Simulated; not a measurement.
# LuWO4Cl: results and run times by method

The system is a periodic cell of composition LuWO4Cl. A run at the r²SCAN level (14 atoms, 4×4×3 k mesh) needed 1.7 min, on 1 thread of an Arm Neoverse V2. Every run below took under five minutes.

Cell: 14 atoms, space group P-1, edges of 5.986, 6.535 and 6.960 Å, angles of 73.4°, 77.2° and 70.7°, 17.42 Å³ per atom. Single points with forces, stress, populations and field gradients, run with an electronic-structure code. Settings: a 4×4×3 k mesh; no spin polarisation. Each run used 1 thread of an Arm Neoverse V2.

| Method | Basis | Gap (eV) | Pressure (GPa) | Largest force (eV/Å) | Wall time | Notes |
| --- | --- | --- | --- | --- | --- | --- |
| PBE | PAW, 420 eV | 3.20 | −2.5 | 1.301 | 53 s | also fields on a grid |
| r²SCAN | PAW, 500 eV | 3.54 | −6.2 | 1.732 | 1.7 min |  |

No cost ratio is given, since the runs differ in settings. The forces show that the atoms are well away from equilibrium.

The r²SCAN run was launched with `dft run input.yaml --threads 1 --pin off --max-ram 2560MiB --backend cpu --events-out ev --progress --plain --runs-dir out`.

Times are wall-clock times, each measured once on a host shared with other jobs, which makes it rough. The times of the program are those of a development build of December 2026. Gaps are read on the k mesh, which can miss the band edges. The results hold for the settings shown, and need not be converged.
